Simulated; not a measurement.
# NiBr3 at 2 levels of theory: results, times and hardware

The system is a crystal of composition NiBr3. A run at the r²SCAN level (4 atoms, 10×8×6 k mesh) finished in 5.9 min, on 1 thread of an Arm Neoverse V1. Every run below took under ten minutes.

Cell: 4 atoms, space group Pmmm, edges of 3.470, 5.170 and 7.154 Å, angles of 90°, 32.09 Å³ per atom. Single points with forces, stress and populations, computed with an electronic-structure code. Settings: a 10×8×6 k mesh; spin-polarised. Hardware for each run: 1 thread of an Arm Neoverse V1.
- PBE (plane waves to 420 eV with PAW; also bands on a path, DOS, Bader charges and fields on a grid): 3.1 min; no gap, pressure 0.0 GPa, largest force 0.000 eV/Å, net moment 0.51 μB
- r²SCAN (plane waves to 500 eV with PAW): 5.9 min; no gap, pressure 0.9 GPa, largest force 0.370 eV/Å, net moment 1.63 μB

No ratio is drawn from the two times, since the runs differ in settings.

The r²SCAN run was launched with `dft run input.yaml --threads 1 --pin off --max-ram 2560MiB --backend cpu --events-out ev --progress --plain --runs-dir out`.

Each time is the wall time of a single run on a shared host, where other jobs can slow it. The program was a development build of December 2026, and later builds may differ in speed. With spin, its times can include a search for a lower state. Some runs may not have reached the lowest state. The results hold for the settings shown, and need not be converged.
